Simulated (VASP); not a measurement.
# Timings for Na4CaGaP3O12: PBE and r²SCAN

The system is a periodic cell of composition Na4CaGaP3O12. A run at the r²SCAN level (42 atoms, 3×3×3 k mesh) took 11 min in VASP, on one NVIDIA H100 GPU and 1 MPI rank on an AMD EPYC 7R13 (Zen 3).

Cell: 42 atoms, space group R3c, edges of 9.041 Å, angles of 61.3°, 12.81 Å³ per atom. Single points with forces, stress and field gradients, run with VASP 6.6.1. Settings: plane waves to 520 eV with PAW (Ca_sv, Ga_d, Na_pv, O, P); a 3×3×3 k mesh; no spin polarisation.

| Method | Gap (eV) | Pressure (GPa) | Largest force (eV/Å) | Wall time | Hardware |
| --- | --- | --- | --- | --- | --- |
| PBE | 2.90 | −0.1 | 0.212 | 30 min | 1 MPI rank, Intel Xeon Platinum 8259CL (Cascade Lake) |
| r²SCAN | 3.58 | −5.1 | 0.834 | 11 min | 1 × NVIDIA H100 + 1 MPI rank, AMD EPYC 7R13 (Zen 3) |

No cost ratio is given, since the runs differ in hardware. The gap is 0.68 eV wider with r²SCAN than with PBE. The time of r²SCAN includes a first step with PBE, which took 4.1 min.

Each step of the r²SCAN run was launched with `mpirun -np 1 vasp_std > vasp.out`.

Each time is the wall time of a single run on a host shared with other jobs, which makes it rough. Other jobs may have used the GPU too. Gaps are read on the k mesh, which can miss the band edges. Results belong to these settings; their convergence is not shown here.
